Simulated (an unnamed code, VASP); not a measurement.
CrTlO3: results and run times by method

The system is a crystal of composition CrTlO3. A run at the r²SCAN level (5 atoms, 6×6×6 k mesh) finished in 34 min in VASP, with 1 MPI rank on an Intel Xeon.

Starting cell: 5 atoms, space group Pm-3m, edges of 4.012 Å, angles of 90°, 12.91 Å³ per atom. Relaxation of cell and atoms, computed with the unnamed code. Further output: populations. Settings: plane waves to 420 eV with PAW; a 4×4×4 k mesh; spin-polarised; PBE. Result: relaxed volume 15.17 Å³/atom, no gap, net moment 3.34 μB.

Another cell: 5 atoms, space group Pm-3m, edges of 3.812 Å, angles of 90°, 11.08 Å³ per atom. Single point with populations, computed with VASP 6.6.1. Settings: plane waves to 660 eV with PAW (Cr_pv, O, Tl_d); a 6×6×6 k mesh; spin-polarised; symmetry off. r²SCAN took 34 min with 1 MPI rank on an Intel Xeon. Result: no gap, pressure −1.3 GPa, net moment 0.37 μB.

The time of r²SCAN includes a first step with PBE, which took 7.1 min.

Each step of the r²SCAN run was launched with:
    mpirun -np 1 vasp_std > vasp.out

Times are wall-clock times, each measured once on a host shared with other jobs, which makes it rough. The unnamed code was a development build of December 2026. Results belong to these settings; their convergence is not shown here.
